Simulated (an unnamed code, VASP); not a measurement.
# Be10Se7S3: results and run times by method

The system is an interface cell of composition Be10Se7S3. A run at the HSE06+SOC level (20 atoms, 4×3×1 k mesh) finished in 92 s in the unnamed code, on one NVIDIA H100 GPU and 2 threads of an AMD EPYC 7R13 (Zen 3).

Cell: 20 atoms, edges of 3.421, 4.838 and 18.283 Å, angles of 90°. Single point with forces, populations, fields on a grid and analysis of states, computed with the unnamed code. Settings: plane waves to 420 eV with fully relativistic PAW; a 4×3×1 k mesh; noncollinear spin. HSE06+SOC took 92 s on one NVIDIA H100 GPU and 2 threads of an AMD EPYC 7R13 (Zen 3). Result: gap 2.46 eV, largest force 0.056 eV/Å.

The cell is the same as above. Single point with forces and stress, computed with VASP 6.6.1. Settings: plane waves to 520 eV with PAW (Be, S, Se); a 6×4×1 k mesh; no spin polarisation; PBEsol. Result: gap 1.54 eV, largest force 0.014 eV/Å.

The HSE06+SOC run was launched with `dft run in.yaml --threads 2 --pin off --max-ram 20900MiB --runs-dir r --events-out ev --progress --plain --backend cuda --devices 0, --max-vram 18GiB`.

Each time is the wall time of a single run on a shared host, where other jobs can slow it. Other jobs may have used the GPU too. The times of the unnamed code are those of a development build of December 2026. With spin, its times can include a search for a lower state. Gaps lie between the cell's highest filled and lowest empty level on the k mesh. Results belong to these settings; their convergence is not shown here.
